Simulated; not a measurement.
# C5H8AlN at 2 levels of theory: results, times and hardware

C5H8AlN (SMILES CC#CCC#[N+][AlH3-]) has 15 atoms, and is taken here as neutral and with spin multiplicity 1. A run at the r²SCAN-D4/def2-SVP level (142 basis functions) finished in 1.9 s, on 4 threads of an Arm Neoverse V1.

Neighbour distances include: Al–N 1.99 Å, C–N 1.15 Å, C–C 1.20 to 1.46 Å, Al–H 1.56 to 1.58 Å. Single points, run with an electronic-structure code. Hardware for each run: 4 threads of an Arm Neoverse V1.
- r²SCAN-D4 (def2-SVP, 142 functions; no search from other starts): 1.9 s; energy −491.98379 hartree
- HF (STO-3G, 47 functions): 0.18 s; energy −484.32252 hartree

No cost ratio is given, since the runs differ in settings.

The r²SCAN-D4/def2-SVP run was launched with `dft run input.yaml --threads 4 --pin off --max-ram 7830MiB --events-out events.jsonl --progress --plain --runs-dir runs`.

Times are wall-clock times, each measured once on a host shared with other jobs, which makes it rough. The program was a development build of December 2026, and later builds may differ in speed. Unless noted, its times include a search for a lower state from other starts. The results hold for the settings shown, and need not be converged.
